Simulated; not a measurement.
What PBE and CCSD(T) cost for C6H18Al2O3

C6H18Al2O3 has 29 atoms, and is taken here as neutral and with spin multiplicity 1. A run at the CCSD(T)/def2-SVP level (233 basis functions) finished in 94 s, on 8 threads of an Intel Xeon 6975P-C (Granite Rapids). Every run below took under five minutes.

Neighbour distances include: Al–O 1.70 to 1.88 Å, Al–C 1.96 to 2.15 Å, C–C 1.53 Å, Al–H 1.79 Å. The geometry comes from a search for a transition state. Single points, computed with an electronic-structure code. Hardware for each run: 8 threads of an Intel Xeon 6975P-C (Granite Rapids).

Method     Basis                     Energy (hartree)  Dipole (D)  Wall time  Notes
LDA        def2-TZVPP                −944.42224        1.91        4.3 s      also forces
PBE-D4     def2-TZVPP                −949.57216        1.83        6.3 s      also forces
B97M-V     def2-TZVPP                −950.22728        1.83        17 s       also forces
r²SCAN-D4  def2-TZVPP                −950.10876        1.89        8.2 s      also forces
B3LYP-D4   def2-TZVPP                −950.50918        1.88        14 s       also forces
PBE0-D4    def2-TZVPP                −949.65991        1.89        12 s       also forces
ωB97M-V    def2-TZVPP                −950.16687        1.90        23 s       also forces
B2PLYP     def2-TZVPP                −949.79667        –           20 s
MP2        def2-TZVPP                −948.46930        –           18 s
CCSD(T)    def2-SVP (233 functions)  −947.51590        –           94 s

On like hardware and at like settings, r²SCAN-D4/def2-TZVPP took about 1.3 times as long as PBE-D4/def2-TZVPP, and ωB97M-V/def2-TZVPP about 3.6 times. No ratio to PBE-D4/def2-TZVPP is drawn for B2PLYP/def2-TZVPP, MP2/def2-TZVPP or CCSD(T)/def2-SVP, since the runs differ in settings.

The CCSD(T)/def2-SVP run was launched with:
    dft run input.yaml --threads 8 --pin off --max-ram 18432MiB --backend cpu --events-out ev --progress --plain --runs-dir out

Times are wall-clock times, each measured once on a host shared with other jobs, which makes it rough. The times of the program are those of a development build of December 2026. Unless noted, its times include a search for a lower state from other starts. The results hold for the settings shown, and need not be converged.
